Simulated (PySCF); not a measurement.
# How long does PBE0 take for C2H6ORbS?

C2H6ORbS has 11 atoms, and is taken here with a charge of +1 and with spin multiplicity 1. A run at the PBE0-D3(BJ)/def2-TZVP level (199 basis functions) took 16 s in PySCF, on 1 thread of an Arm Neoverse N1. Every run below took under a minute.

Neighbour distances: Rb–O 2.57 Å, S–O 1.53 Å, C–S 1.80 Å, C–H 1.10 Å. Single points, run with PySCF 2.14.0 (with in-house routines). Settings: def2-TZVP (199 functions); density fitting; core potential. Hardware for each run: 1 thread of an Arm Neoverse N1.
- r²SCAN-D3(BJ): 44 s; energy −577.16668 hartree, HOMO–LUMO gap 5.49 eV
- HF: 4.6 s; energy −575.36170 hartree, HOMO–LUMO gap 11.20 eV
- M06-2X: 32 s; energy −577.10876 hartree, HOMO–LUMO gap 7.90 eV
- PBE0-D3(BJ): 16 s; energy −576.94818 hartree, HOMO–LUMO gap 6.43 eV

With matching settings and hardware, M06-2X took about 0.73 times as long as r²SCAN-D3(BJ). A ratio under one can come from fewer iterations or a quieter host. No ratio to r²SCAN-D3(BJ) is drawn for PBE0-D3(BJ), since the runs differ in settings.

Times are wall-clock times, each measured once on a host shared with other jobs, which makes it rough. The results hold for the settings shown, and need not be converged.
